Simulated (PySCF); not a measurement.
# BSiH3: results and run times by method

BSiH3 has 5 atoms, and is taken here with a charge of −1 and with spin multiplicity 4, which need not be its ground state. A run at the CCSD(T)/ma-def2-TZVP level (94 basis functions) finished in 56 s in PySCF, on 1 thread of an Arm Neoverse V1.

Neighbour distances: B–Si 1.94 Å, Si–H 1.50 Å, B–H 1.21 Å. Single points, run with PySCF 2.14.0 (with in-house routines). Settings: ma-def2-TZVP (94 functions); unrestricted. Hardware for each run: 1 thread of an Arm Neoverse V1.
- HF (density fitting): 0.55 s; energy −315.25485 hartree
- CAM-B3LYP-D3(BJ) (density fitting): 2.3 s; energy −316.01476 hartree
- MP2 (6 frozen orbitals): 2.5 s; energy −315.45105 hartree, correlation energy −0.19620 hartree
- CCSD(T) (6 frozen orbitals): 56 s; energy −315.49598 hartree, correlation energy −0.24112 hartree

No ratio to HF is drawn for CAM-B3LYP-D3(BJ), MP2 or CCSD(T), because of different settings or a very short run. The highest filled level lies above zero in at least one run, where the extra charge is then held only by the finite basis. MP2 gives 81 % of the correlation energy of CCSD(T).

Each time is the wall time of a single run on a host shared with other jobs, which makes it rough. The results hold for the settings shown, and need not be converged.
